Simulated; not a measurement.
# Timings for BSiH5I: PBE, CCSD(T) and more

BSiH5I has 8 atoms, and is taken here as neutral and with spin multiplicity 2. A run at the CCSD(T)/def2-TZVPP level (193 basis functions) needed 2.9 min, on 8 threads of an Arm Neoverse N1. Every run below took under five minutes.

Neighbour distances: Si–I 2.45 Å, B–Si 2.07 Å, Si–H 1.48 Å, B–H 1.19 to 1.26 Å. The geometry need not be a minimum. Single points, run with an electronic-structure code. Settings: unrestricted; core potential. Each one ran with 8 threads of an Arm Neoverse N1.

| Method | Basis | Energy (hartree) | Correlation energy (hartree) | Wall time | Notes |
| --- | --- | --- | --- | --- | --- |
| BLYP-D4 | def2-TZVPP (193 functions) | −614.96818 | – | 2.5 s |  |
| PBE-D4 | def2-TZVPP (193 functions) | −614.83146 | – | 2.4 s |  |
| B97M-V | def2-TZVPP (193 functions) | −614.95964 | – | 9.0 s |  |
| r²SCAN-D4 | def2-TZVPP (193 functions) | −615.11455 | – | 4.6 s |  |
| B3LYP-D4 | def2-TZVPP (193 functions) | −615.17641 | – | 3.0 s |  |
| PBE0-D4 | def2-TZVPP (193 functions) | −614.89629 | – | 3.0 s |  |
| ωB97M-V | def2-TZVPP (193 functions) | −614.96335 | – | 10 s |  |
| PBE-QIDH | def2-TZVPP (193 functions) | −614.64588 | – | 4.4 s | 10 frozen orbitals |
| MP2 | def2-QZVPP (359 functions) | −614.11260 | −0.92935 | 19 s | 10 frozen orbitals |
| RPA@PBE | def2-TZVPP (193 functions) | −614.24239 | −1.11409 | 6.5 s | 10 frozen orbitals |
| CCSD(T) | def2-TZVPP (193 functions) | −613.94249 | −0.77115 | 2.9 min | 10 frozen orbitals |

No ratio to PBE-D4/def2-TZVPP is drawn for the higher levels, because of different settings or searches for a lower state.

The CCSD(T)/def2-TZVPP run was launched with `dft run in.yaml --threads 8 --pin off --events-out ev --progress --plain --max-ram 19148MiB`.

Times are wall-clock times, each measured once on a host shared with other jobs, which makes it rough. The times of the program are those of a development build of December 2026. Unless noted, its times include a search for a lower state from other starts. The results hold for the settings shown, and need not be converged.
